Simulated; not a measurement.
# Timings for AlSiH7O4: HF and r²SCAN

AlSiH7O4 has 13 atoms, and is taken here as neutral and with spin multiplicity 1. A run at the r²SCAN-D4/def2-SVP level (127 basis functions) finished in 2.4 s, on 2 threads of an Arm Neoverse V2. Every run below took under ten seconds.

Neighbour distances include: Al–Si 2.47 Å, Si–O 1.62 Å, Al–O 1.66 Å, Al–H 1.56 to 1.60 Å. No bond of normal length joins AlSiH5O3 and H2O, which come within 2.21 Å. Single points, computed with an electronic-structure code. Each one ran with 2 threads of an Arm Neoverse V2.
- r²SCAN-D4 (def2-SVP, 127 functions; no search from other starts): 2.4 s; energy −836.51701 hartree, HOMO–LUMO gap 4.31 eV
- HF (STO-3G, 45 functions): 0.20 s; energy −824.00880 hartree

No ratio is drawn from the two times, since the runs differ in settings.

The r²SCAN-D4/def2-SVP run was launched with `dft run input.yaml --threads 2 --pin off --max-ram 6090MiB --events-out events.jsonl --progress --plain --runs-dir runs`.

Times are wall-clock times, each measured once on a host shared with other jobs, which makes it rough. The program was a development build of December 2026, and later builds may differ in speed. Unless noted, its times include a search for a lower state from other starts. The results hold for the settings shown, and need not be converged.
